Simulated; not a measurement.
# Timings for CH4OSe: PBE, CCSD(T) and more

CH4OSe has 7 atoms, and is taken here as neutral and with spin multiplicity 1. A run at the CCSD(T)/def2-TZVPP level (166 basis functions) needed 30 s, on 2 threads of an AMD EPYC 9R14 (Zen 4). Every run below took under a minute.

Neighbour distances include: C–Se 1.93 Å, C–O 1.19 Å, Se–H 1.47 Å, C–H 1.10 Å. No bond of normal length joins CH2OSe and H2, which come within 2.68 Å. Single points, run with an electronic-structure code. Settings: def2-TZVPP (166 functions). Hardware for each run: 2 threads of an AMD EPYC 9R14 (Zen 4).

| Method | Energy (hartree) | Correlation energy (hartree) | HOMO–LUMO gap (eV) | Wall time | Notes |
| --- | --- | --- | --- | --- | --- |
| PBE-D4 | −2516.80833 | – | – | 1.0 s |  |
| r²SCAN-D4 | −2517.22357 | – | – | 1.9 s |  |
| B3LYP-D4 | −2517.34471 | – | – | 1.5 s |  |
| PBE0-D4 | −2516.88044 | – | 6.50 | 1.4 s |  |
| ωB97M-V | −2517.10697 | – | – | 4.2 s |  |
| CCSD(T) | −2515.64482 | −0.74338 | – | 30 s | 11 frozen orbitals |

At the same numerical settings on the same kind of machine, r²SCAN-D4 took about 1.9 times as long as PBE-D4, ωB97M-V about 4.2 times and CCSD(T) about 30 times.

The CCSD(T) run was launched with `dft run in.yaml --threads 2 --pin off --events-out ev --progress --plain --max-ram 4352MiB`.

Times are wall-clock times, each measured once on a host shared with other jobs, which makes it rough. The program was a development build of December 2026, and later builds may differ in speed. Unless noted, its times include a search for a lower state from other starts. The results hold for the settings shown, and need not be converged.
